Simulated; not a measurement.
# How long does r²SCAN take for Cs3KH4?

The system is a crystal of composition Cs3KH4. A relaxation of cell and atoms at the r²SCAN+rVV10 level (8 atoms, 6×6×6 k mesh) needed 92 s, on 4 threads of an Intel Xeon Platinum 8259CL (Cascade Lake).

Starting cell: 8 atoms, space group R-3m, edges of 14.405 Å, angles of 17.2°, 28.35 Å³ per atom. Relaxation of cell and atoms, run with an electronic-structure code. Settings: plane waves to 500 eV with PAW; a 6×6×6 k mesh; no spin polarisation. r²SCAN+rVV10 took 92 s on 4 threads of an Intel Xeon Platinum 8259CL (Cascade Lake). Result: relaxed volume 28.64 Å³/atom, gap 2.63 eV.

Starting cell: 8 atoms, space group R-3m, edges of 14.369 Å, angles of 17.4°, 28.89 Å³ per atom. Relaxation of cell and atoms, run with an electronic-structure code. Settings: plane waves to 420 eV with PAW; a 6×6×6 k mesh; no spin polarisation. PBEsol took 25 s on 4 threads of an Intel Xeon Platinum 8259CL (Cascade Lake). Result: relaxed volume 28.35 Å³/atom, gap 2.15 eV.

The r²SCAN+rVV10 run was launched with `dft run input.yaml --threads 4 --pin off --max-ram 4608MiB --backend cpu --events-out ev --progress --plain --runs-dir out`.

Each time is the wall time of a single run on a shared host, where other jobs can slow it. The program was a development build of December 2026, and later builds may differ in speed. Gaps are read on the k mesh, which can miss the band edges. Results belong to these settings; their convergence is not shown here.
